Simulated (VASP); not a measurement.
K3Pd: results and run times by method

The system is a crystal of composition K3Pd. A relaxation of cell and atoms at the r²SCAN level (4 atoms, 5×5×5 k mesh) finished in 7.3 min in VASP, with 1 MPI rank on an Intel Xeon.

Starting cell: 4 atoms, space group Pm-3m, edges of 5.445 Å, angles of 90°, 40.36 Å³ per atom. Relaxations of cell and atoms, computed with VASP 6.6.1. Settings: no spin polarisation.

Method  Basis                   k mesh  Relaxed volume (Å³/atom)  Gap (eV)  Wall time  Hardware
LDA     PAW (K_sv, Pd), 600 eV  9×9×9   32.80                     none      7.9 min    1 MPI rank, Intel Xeon Platinum 8259CL (Cascade Lake)
PBEsol  PAW (K_sv, Pd), 600 eV  8×8×8   37.11                     none      5.6 min    1 MPI rank, Intel Xeon Platinum 8481C (Sapphire Rapids)
r²SCAN  PAW (K_sv, Pd), 550 eV  5×5×5   38.41                     none      7.3 min    1 MPI rank, Intel Xeon

No ratio to LDA is drawn for r²SCAN, since the runs differ in hardware and settings. The time of r²SCAN includes a first relaxation with PBE, which took 56 s.

Each step of the r²SCAN run was launched with:
    mpirun -np 1 vasp_std > vasp.out

Times are wall-clock times, each measured once on a host shared with other jobs, which makes it rough. The results hold for the settings shown, and need not be converged.
